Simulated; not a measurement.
# Timings for Mg31AlS32: PBEsol and HSE06

The system is a supercell of composition Mg31AlS32. A run at the HSE06 level (64 atoms, 1×1×1 shifted k mesh) needed 43 s, on one NVIDIA GB300 GPU and 8 threads of an Arm Neoverse V2.

Cell: 64 atoms, edges of 10.364 Å, angles of 90°, 17.39 Å³ per atom. Single point with forces, populations and analysis of states, computed with an electronic-structure code. Settings: plane waves to 420 eV with PAW; a 1×1×1 shifted k mesh; spin-polarised; symmetry off. HSE06 took 43 s on one NVIDIA GB300 GPU and 8 threads of an Arm Neoverse V2. Result: largest force 0.111 eV/Å.

At one k point in this cell, the results of HSE06 may be off.

Starting cell: 64 atoms, edges of 10.364 Å, angles of 90°, 17.39 Å³ per atom. Its atoms' positions may differ from those above. Relaxation of the atoms, computed with an electronic-structure code. Further output: populations. Settings: plane waves to 420 eV with PAW; a 1×1×1 shifted k mesh; spin-polarised; symmetry off. PBEsol took 7.0 s on one NVIDIA GB300 GPU and 8 threads of an Arm Neoverse V2. Result: gap 0.22 eV, net moment 1.00 μB.

The HSE06 run was launched with `dft run in.yaml --threads 8 --pin off --max-ram 118750MiB --runs-dir r --events-out ev --progress --plain --backend cuda --devices 0,`.

Each time is the wall time of a single run on a shared host, where other jobs can slow it. Other jobs may have used the GPU too. The program was a development build of December 2026, and later builds may differ in speed. With spin, its times can include a search for a lower state. Gaps lie between the cell's highest filled and lowest empty level on the k mesh. Results belong to these settings; their convergence is not shown here.
